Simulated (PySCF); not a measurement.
[The picture that belongs here is missing.]

Figure 1: C7H5N, SMILES `N#Cc1ccccc1`. Negative Laplacian of the density, −∇²ρ in the molecular plane (orange positive, purple negative, colour scale in a.u.), with bond paths and bond critical points (dots).

Computed with PySCF, BLYP/6-31G*, geometry: GFN2-xTB.

Input

```python
import numpy as np
from pyscf import gto, scf, dft
from pyscf.scf import atom_ks, atom_hf
from scipy.linalg import block_diag

def solve(mol, dm0=None, hcore=None):
    mf = (dft.UKS if mol.spin else dft.RKS)(mol, xc='blyp')
    mf.grids.level = 3
    mf = mf.density_fit(auxbasis='def2-universal-jkfit')
    mf.conv_tol, mf.max_cycle = 1e-8, 80
    if hcore is not None:
        mf.get_hcore = lambda *args: hcore
    mf.kernel(dm0)
    if not mf.converged:
        mf = mf.newton().run(mf.mo_coeff, mf.mo_occ, max_cycle=30)
    assert mf.converged, 'SCF not converged'
    return mf

mol = gto.M(atom='''
N     -3.16861    -0.00061     0.00000
C     -2.02224     0.00031     0.00000
C     -0.60784     0.00048     0.00000
C      0.08688     1.20975     0.00000
C      1.46862     1.20227     0.00000
C      2.15938    -0.00034     0.00000
C      1.46885    -1.20198     0.00000
C      0.08711    -1.20972     0.00000
H     -0.46178     2.14009     0.00000
H      2.00961     2.13676     0.00000
H      3.23924    -0.00059     0.00000
H      2.01001    -2.13637     0.00000
H     -0.46138    -2.14017     0.00000
''', basis='6-31g*', charge=0, spin=0, verbose=4)
mf = solve(mol)
mf.analyze()
# spherically averaged free atoms, for the promolecule
atm = atom_ks.get_atm_nrks(mol, xc='blyp')
pro = block_diag(*[(atm[a[0]][2] * atm[a[0]][3]) @ atm[a[0]][2].T for a in mol._atom])
np.savez('result.npz', e=mf.e_tot, c=mf.mo_coeff, occ=mf.mo_occ, eps=mf.mo_energy, pro=pro, dip=mf.dip_moment(verbose=0), s2=mf.spin_square()[0])
```

Command:

```sh
OMP_NUM_THREADS=1 python input.py
```

27 s on 1 thread of Intel(R) Xeon(R) Processor @ 2.30GHz, with other jobs on the host, peak memory 0.51 GiB

At which bond critical points in this plane is charge locally concentrated, and at which depleted?

Concentrated (∇²ρ < 0): C4–C5 and C7–C8 (−0.88 a.u.); C6–C7 and C5–C6 (−0.87 a.u.); C3–C4 and C3–C8 (−0.84 a.u.); C2–C3 (−0.80 a.u.); C4–H9 and C8–H13 (−0.99 a.u.); C6–H11 (−0.99 a.u.); C5–H10 and C7–H12 (−0.99 a.u.). Depleted (∇²ρ > 0): N1–C2 (+0.69 a.u., H = −0.823). A positive Laplacian with clearly negative H marks a strongly polar covalent bond, whose critical point lies close to the core of the less electronegative atom.

Where along N1–C2 does the critical point lie?

0.76 Å from N1 and 0.39 Å from C2.
